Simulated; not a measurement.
# The cost of calculations on BeH2

The system is a crystal of composition BeH2. A run at the r²SCAN level (9 atoms, 6×6×6 k mesh) finished in 37 s, on 4 threads of an Arm Neoverse V1. Every run below took under a minute.

Cell: 9 atoms, space group P6_422, edges of 4.377, 4.377 and 4.719 Å, angles of 90°, 90° and 120°, 8.70 Å³ per atom. Single points with forces and stress, run with an electronic-structure code. Settings: no spin polarisation. Each run used 4 threads of an Arm Neoverse V1.

| Method | Basis | k mesh | Gap (eV) | Pressure (GPa) | Largest force (eV/Å) | Wall time | Notes |
| --- | --- | --- | --- | --- | --- | --- | --- |
| PBE | PAW, 420 eV | 6×6×4 | 6.00 | 0.0 | 0.001 | 1.6 s |  |
| r²SCAN | PAW, 500 eV | 6×6×6 | 6.46 | −0.9 | 0.040 | 37 s | also bands on a path, DOS, Bader charges, populations and fields on a grid |

No cost ratio is given, since the runs differ in settings.

The r²SCAN run was launched with `dft run input.yaml --threads 4 --pin off --max-ram 8192MiB --backend cpu --events-out ev --progress --plain --runs-dir out`.

Times are wall-clock times, each measured once on a host shared with other jobs, which makes it rough. The times of the program are those of a development build of December 2026. Gaps are read on the k mesh, which can miss the band edges. Results belong to these settings; their convergence is not shown here.
